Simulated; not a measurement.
# The cost of calculations on In6As6

The system is an interface cell of composition In6As6. A relaxation of the atoms and part of the cell at the r²SCAN level (12 atoms, 9×9×2 k mesh) needed 79 s, on 4 threads of an Intel Xeon 6975P-C (Granite Rapids).

Starting cell: 12 atoms, edges of 4.319, 4.319 and 21.159 Å, angles of 90°, 90° and 120°. Relaxation of the atoms and part of the cell, computed with an electronic-structure code. Further output: fields on a grid. Settings: plane waves to 500 eV with PAW (an earlier set); a 9×9×2 k mesh; no spin polarisation. r²SCAN took 79 s on 4 threads of an Intel Xeon 6975P-C (Granite Rapids). Result: gap 0.09 eV.

Another structure of this composition, at the start: 12 atoms, edges of 4.375, 4.375 and 21.431 Å, angles of 90°, 90° and 120°. Relaxation of the atoms and part of the cell, computed with an electronic-structure code. Further output: fields on a grid. Settings: plane waves to 420 eV with PAW (an earlier set); a 9×9×2 k mesh; no spin polarisation. PBE took 50 s on 4 threads of an Intel Xeon 6975P-C (Granite Rapids). Result: no gap.

The r²SCAN run was launched with `dft run input.yaml --threads 4 --pin off --max-ram 10240MiB --backend cpu --events-out ev --progress --plain --runs-dir out`.

Each time is the wall time of a single run on a shared host, where other jobs can slow it. The program was a development build of December 2026, and later builds may differ in speed. Gaps lie between the cell's highest filled and lowest empty level on the k mesh. Results belong to these settings; their convergence is not shown here.
